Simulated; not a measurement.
# What PBE and PBE0 cost for CrNF3

CrNF3 has 5 atoms, and is taken here with a charge of +1 and with spin multiplicity 2. A run at the PBE0-D4/def2-TZVP level (169 basis functions) finished in 8.5 s, on 4 threads of an Arm Neoverse V2, building on an earlier run. Every run below took under a minute.

Neighbour distances: Cr–F 1.69 Å, Cr–N 1.48 Å. Single points, computed with an electronic-structure code. Settings: def2-TZVP (169 functions); unrestricted; no search from other starts; started from an earlier run. Hardware for each run: 4 threads of an Arm Neoverse V2.

| Method | Energy (hartree) | Wall time |
| --- | --- | --- |
| PBE-D4 | −1398.01334 | 6.0 s |
| r²SCAN-D4 | −1398.37102 | 22 s |
| PBE0-D4 | −1397.91185 | 8.5 s |

No ratio to PBE-D4 is drawn for r²SCAN-D4 or PBE0-D4, because of a start from an earlier run.

The PBE0-D4 run was launched with `dft run in.yaml --threads 4 --pin off --events-out ev --progress --plain --max-ram 3916MiB`.

Each time is the wall time of a single run on a host shared with other jobs, which makes it rough. The times of the program are those of a development build of December 2026. Results belong to these settings; their convergence is not shown here.
